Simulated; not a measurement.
# The cost of calculations on C4H9NS

C4H9NS (SMILES CN=CCSC) has 15 atoms, and is taken here as neutral and with spin multiplicity 1. A run at the r²SCAN-D4/def2-SVP level (133 basis functions) finished in 2.6 s, on 4 threads of an Arm Neoverse N1. Every run below took under ten seconds.

Neighbour distances: C–S 1.82 to 1.83 Å, C–N 1.25 to 1.43 Å, C–C 1.48 Å, C–H 1.08 to 1.10 Å. Single points, computed with an electronic-structure code. Hardware for each run: 4 threads of an Arm Neoverse N1.

| Method | Basis | Energy (hartree) | Wall time | Notes |
| --- | --- | --- | --- | --- |
| r²SCAN-D4 | def2-SVP (133 functions) | −610.31607 | 2.6 s | no search from other starts |
| HF | STO-3G (43 functions) | −601.74401 | 0.24 s |  |

No ratio is drawn from the two times, since the runs differ in settings.

The r²SCAN-D4/def2-SVP run was launched with `dft run input.yaml --threads 4 --pin off --max-ram 7830MiB --events-out events.jsonl --progress --plain --runs-dir runs`.

Times are wall-clock times, each measured once on a shared host, where other jobs can slow it. The program was a development build of December 2026, and later builds may differ in speed. Unless noted, its times include a search for a lower state from other starts. Results belong to these settings; their convergence is not shown here.
